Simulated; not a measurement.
# Timings for CH4NO: PBE, CCSD(T) and more

CH4NO (SMILES C#N.[OH3+]) has 7 atoms, and is taken here with a charge of +1 and with spin multiplicity 1. A run at the CCSD(T)/def2-TZVPPD level (182 basis functions) took 17 s, on 2 threads of an Intel Xeon Platinum 8375C (Ice Lake). Every run below took under a minute.

Neighbour distances: C–N 1.14 Å, O–H 0.97 to 1.16 Å, C–H 1.08 Å. No bond of normal length joins H3O and CHN, which come within 1.30 Å. Single points, run with an electronic-structure code. Each run used 2 threads of an Intel Xeon Platinum 8375C (Ice Lake).

| Method | Basis | Energy (hartree) | Correlation energy (hartree) | HOMO–LUMO gap (eV) | Wall time | Notes |
| --- | --- | --- | --- | --- | --- | --- |
| BLYP-D4 | def2-TZVPPD (182 functions) | −170.22695 | – | – | 1.2 s |  |
| PBE-D4 | def2-TZVPPD (182 functions) | −170.06487 | – | – | 1.1 s |  |
| B97M-V | def2-TZVPPD (182 functions) | −170.21988 | – | – | 3.6 s |  |
| r²SCAN-D4 | def2-TZVPPD (182 functions) | −170.16416 | – | – | 1.7 s |  |
| HF | STO-3G (19 functions) | −167.06956 | – | – | 0.10 s |  |
| HSE06-D4 | def2-TZVPPD (182 functions) | −170.05622 | – | – | 1.5 s |  |
| PBE0-D4 | def2-TZVPPD (182 functions) | −170.06465 | – | 10.99 | 1.2 s |  |
| ωB97M-V | def2-TZVPPD (182 functions) | −170.19574 | – | – | 3.5 s |  |
| B2PLYP | def2-TZVPPD (182 functions) | −170.13845 | – | – | 2.6 s | 3 frozen orbitals |
| MP2 | def2-QZVPPD (324 functions) | −169.95956 | −0.64958 | – | 7.5 s | 3 frozen orbitals |
| CCSD(T) | def2-TZVPPD (182 functions) | −169.94831 | −0.64527 | – | 17 s | 3 frozen orbitals |

With matching settings and hardware, ωB97M-V/def2-TZVPPD took about 3.3 times as long as PBE-D4/def2-TZVPPD, B2PLYP/def2-TZVPPD about 2.5 times and CCSD(T)/def2-TZVPPD about 16 times. No ratio to PBE-D4/def2-TZVPPD is drawn for MP2/def2-QZVPPD, since the runs differ in settings.

The CCSD(T)/def2-TZVPPD run was launched with `dft run in.yaml --threads 2 --pin off --events-out ev --progress --plain --max-ram 5222MiB`.

Each time is the wall time of a single run on a host shared with other jobs, which makes it rough. The program was a development build of December 2026, and later builds may differ in speed. Unless noted, its times include a search for a lower state from other starts. The results hold for the settings shown, and need not be converged.
